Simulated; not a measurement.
# ZnBHS at 6 levels of theory: results, times and hardware

ZnBHS has 4 atoms, and is taken here as neutral and with spin multiplicity 1. A run at the CCSD(T)/def2-TZVPP level (151 basis functions) finished in 11 s, on 2 threads of an Arm Neoverse V2. Every run below took under a minute.

Neighbour distances: Zn–B 2.27 Å, B–S 1.80 Å, S–H 1.35 Å. Single points, run with an electronic-structure code. Settings: def2-TZVPP (151 functions). Hardware for each run: 2 threads of an Arm Neoverse V2.

| Method | Energy (hartree) | Correlation energy (hartree) | HOMO–LUMO gap (eV) | Wall time | Notes |
| --- | --- | --- | --- | --- | --- |
| PBE-D4 | −2202.50352 | – | – | 1.6 s |  |
| r²SCAN-D4 | −2202.91002 | – | – | 3.6 s |  |
| B3LYP-D4 | −2203.05539 | – | – | 2.1 s |  |
| PBE0-D4 | −2202.54789 | – | 2.80 | 2.2 s |  |
| ωB97M-V | −2202.83519 | – | – | 8.0 s |  |
| CCSD(T) | −2201.30670 | −0.78356 | – | 11 s | 15 frozen orbitals |

With matching settings and hardware, r²SCAN-D4 took about 2.2 times as long as PBE-D4, ωB97M-V about 5.0 times and CCSD(T) about 6.9 times.

The CCSD(T) run was launched with `dft run in.yaml --threads 2 --pin off --events-out ev --progress --plain --max-ram 4352MiB`.

Times are wall-clock times, each measured once on a host shared with other jobs, which makes it rough. The program was a development build of December 2026, and later builds may differ in speed. Unless noted, its times include a search for a lower state from other starts. The results hold for the settings shown, and need not be converged.
